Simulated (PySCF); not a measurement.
C5H12O2: results and run times by method

C5H12O2 (SMILES CC(O)CC(C)O) has 19 atoms, and is taken here as neutral and with spin multiplicity 1. An NMR calculation at the PBE0/pcSseg-1 level (179 basis functions) needed 23 s in PySCF, on 1 thread of an Arm Neoverse V2. Every run below took under a minute.

Neighbour distances: C–O 1.41 Å, C–C 1.53 to 1.54 Å, O–H 0.96 Å, C–H 1.09 Å. NMR calculation, computed with PySCF 2.14.0 (with in-house routines). Settings: pcSseg-1 (179 functions); density fitting. PBE0 took 23 s on 1 thread of an Arm Neoverse V2. Result: mean C shielding 137.0 ppm, mean H shielding 30.37 ppm, HOMO–LUMO gap 8.66 eV.

Another geometry was used too. Neighbour distances: C–O 1.41 to 1.42 Å, C–C 1.53 to 1.54 Å, O–H 0.97 Å, C–H 1.09 to 1.11 Å. Single point, run with PySCF 2.14.0 (with in-house routines). Settings: pcseg-1 (158 functions); density fitting. revPBE took 16 s on 1 thread of an Arm Neoverse V2. Result: energy −348.01532 hartree, HOMO–LUMO gap 6.32 eV, dipole 0.15 D.

Each time is the wall time of a single run on a host shared with other jobs, which makes it rough. Results belong to these settings; their convergence is not shown here.
